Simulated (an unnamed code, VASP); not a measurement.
# What r²SCAN cost for Na3AuIn2

The system is a periodic cell of composition Na3AuIn2. A relaxation of cell and atoms at the r²SCAN level (24 atoms, 4×4×4 k mesh) took 61 s in the unnamed code, on 6 threads of an Intel Xeon 6975P-C (Granite Rapids).

Starting cell: 24 atoms, space group Fd-3m, edges of 9.570 Å, angles of 60°, 25.82 Å³ per atom. Relaxation of cell and atoms, computed with the unnamed code. Settings: plane waves to 500 eV with PAW (an earlier set); a 4×4×4 k mesh; no spin polarisation. r²SCAN took 61 s on 6 threads of an Intel Xeon 6975P-C (Granite Rapids). Result: relaxed volume 25.68 Å³/atom, no gap.

Another cell: 24 atoms, space group Fd-3m, edges of 9.558 Å, angles of 60°, 25.73 Å³ per atom. Single point with forces and stress, run with VASP 6.6.1. Settings: plane waves to 520 eV with PAW (Au, In_d, Na_pv); a 2×2×2 k mesh; no spin polarisation; PBE. Result: no gap, pressure 1.2 GPa, largest force 0.182 eV/Å.

The r²SCAN run was launched with `dft run input.yaml --threads 6 --pin off --max-ram 14336MiB --backend cpu --events-out ev --progress --plain --runs-dir out`.

Each time is the wall time of a single run on a host shared with other jobs, which makes it rough. The unnamed code was a development build of December 2026, and later builds may differ in speed. Results belong to these settings; their convergence is not shown here.
